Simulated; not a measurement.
The cost of calculations on C4H6ClNSi

C4H6ClNSi (SMILES [SiH3]c1c[nH]c(Cl)c1) has 13 atoms, and is taken here as neutral and with spin multiplicity 1. A run at the r²SCAN-D4/def2-SVP level (136 basis functions) took 3.9 s, on 2 threads of an Arm Neoverse V2.

Neighbour distances include: C–Cl 1.71 Å, Si–C 1.87 Å, C–N 1.36 Å, C–C 1.36 to 1.42 Å. Single points, computed with an electronic-structure code. Each run used 2 threads of an Arm Neoverse V2.

Method     Basis                     Energy (hartree)  HOMO–LUMO gap (eV)  Wall time  Notes
r²SCAN-D4  def2-SVP (136 functions)  −959.90090        5.09                3.9 s      no search from other starts
HF         STO-3G (49 functions)     −947.01251        –                   0.30 s

No cost ratio is given, since the runs differ in settings.

The r²SCAN-D4/def2-SVP run was launched with:
    dft run input.yaml --threads 2 --pin off --max-ram 5220MiB --events-out events.jsonl --progress --plain --runs-dir runs

Times are wall-clock times, each measured once on a shared host, where other jobs can slow it. The times of the program are those of a development build of December 2026. Unless noted, its times include a search for a lower state from other starts. Results belong to these settings; their convergence is not shown here.
